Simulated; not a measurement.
How long does RPA@PBE take for Al3S3?

Al3S3 has 6 atoms, and is taken here with a charge of +1 and with spin multiplicity 1. A run at the RPA@PBE/def2-TZVP level (222 basis functions) finished in 11 s, on 4 threads of an Arm Neoverse V1, building on an earlier run. Every run below took under a minute.

Neighbour distances: Al–S 2.15 to 2.36 Å, Al–Al 2.75 Å. Single points, run with an electronic-structure code. Settings: no search from other starts. Each run used 4 threads of an Arm Neoverse V1.

Method     Basis                      Energy (hartree)  Correlation energy (hartree)  HOMO–LUMO gap (eV)  Wall time  Notes
PBE-D4     def2-TZVP (222 functions)  −1920.99519       –                             0.92                3.6 s      started from an earlier run; also forces
r²SCAN-D4  def2-TZVP (222 functions)  −1921.73212       –                             0.96                7.5 s      started from an earlier run
HF         6-31G (78 functions)       −1917.99816       –                             4.84                0.50 s
B3LYP-D4   6-31G (78 functions)       −1921.68119       –                             1.69                1.2 s
PBE0-D4    def2-TZVP (222 functions)  −1921.13757       –                             1.86                6.0 s      started from an earlier run
ωB97M-V    def2-TZVP (222 functions)  −1921.77247       –                             4.54                14 s       started from an earlier run
PBE-QIDH   def2-TZVP (222 functions)  −1920.59495       –                             –                   8.0 s      30 frozen orbitals; started from an earlier run
MP2        def2-TZVP (222 functions)  −1919.06001       −0.72076                      –                   7.5 s      30 frozen orbitals; started from an earlier run
RPA@PBE    def2-TZVP (222 functions)  −1919.44314       −1.17970                      –                   11 s       30 frozen orbitals; started from an earlier run

No ratio to PBE-D4/def2-TZVP is drawn for the higher levels, since the runs differ in settings.

The RPA@PBE/def2-TZVP run was launched with:
    dft run in.yaml --threads 4 --pin off --events-out ev --progress --plain --max-ram 8704MiB

Times are wall-clock times, each measured once on a shared host, where other jobs can slow it. The times of the program are those of a development build of December 2026. The results hold for the settings shown, and need not be converged.
